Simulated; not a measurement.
# What BLYP and r²SCAN50 cost for C2H6Cl2Se2Ti

C2H6Cl2Se2Ti has 13 atoms, and is taken here with a charge of +1 and with spin multiplicity 2. A run at the r²SCAN50-D3(BJ)-ATM/6-31G* level (174 basis functions) finished in 31 s, on 4 threads of an AMD EPYC 7R13 (Zen 3). Every run below took under a minute.

Neighbour distances: Ti–Se 2.39 Å, C–Se 1.96 Å, Ti–Cl 2.18 Å, C–H 1.09 Å. Single point, computed with an electronic-structure code. Settings: cc-pVTZ-DK (366 functions); restricted open-shell. BLYP took 30 s on one NVIDIA H100 GPU and 4 threads of an AMD EPYC 7R13 (Zen 3). Result: energy −6716.90649 hartree.

Another geometry was used too. Neighbour distances: Ti–Se 2.31 to 2.38 Å, C–Se 1.89 to 1.93 Å, Ti–Cl 2.23 Å, C–H 1.06 to 1.14 Å. The geometry need not be a minimum. Single point, run with an electronic-structure code. Settings: 6-31G* (174 functions); restricted open-shell. r²SCAN50-D3(BJ)-ATM took 31 s on 4 threads of an AMD EPYC 7R13 (Zen 3). Result: energy −6651.67420 hartree.

The r²SCAN50-D3(BJ)-ATM/6-31G* run was launched with `dft run in.yaml --threads 4 --pin off --events-out ev --progress --plain --max-ram 66560MiB --backend cpu`.

Each time is the wall time of a single run on a host shared with other jobs, which makes it rough. Other jobs may have used the GPU too. The program was a development build of December 2026, and later builds may differ in speed. Unless noted, its times include a search for a lower state from other starts. The results hold for the settings shown, and need not be converged.
